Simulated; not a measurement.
# C10H8 at 6 levels of theory: results, times and hardware

C10H8 (SMILES [CH]1C=Cc2ccccc2[CH-]1) has 18 atoms, and is taken here with a charge of −1 and with spin multiplicity 2. A run at the B3LYP-D4/def2-TZVPPD level (506 basis functions) needed 2.0 min, on 8 threads of an Intel Xeon at 2.5 GHz (Skylake/Cascade Lake). Every run below took under five minutes.

Neighbour distances: C–C 1.38 to 1.44 Å, C–H 1.09 Å. Single points, run with an electronic-structure code. Settings: def2-TZVPPD (506 functions); unrestricted. Each one ran with 8 threads of an Intel Xeon at 2.5 GHz (Skylake/Cascade Lake).

| Method | Energy (hartree) | Wall time |
| --- | --- | --- |
| LDA | −382.47818 | 30 s |
| PBE-D4 | −385.54351 | 58 s |
| r²SCAN-D4 | −385.80517 | 1.7 min |
| B3LYP-D4 | −386.06632 | 2.0 min |
| PBE0-D4 | −385.57478 | 87 s |
| ωB97M-V | −385.85875 | 3.2 min |

No ratio to PBE-D4 is drawn for the higher levels, because of searches for a lower state.

The B3LYP-D4 run was launched with `dft run input.yaml --threads 8 --pin off --max-ram 22528MiB --backend cpu --events-out ev --progress --plain --runs-dir out`.

Times are wall-clock times, each measured once on a host shared with other jobs, which makes it rough. The program was a development build of December 2026, and later builds may differ in speed. Unless noted, its times include a search for a lower state from other starts. Results belong to these settings; their convergence is not shown here.
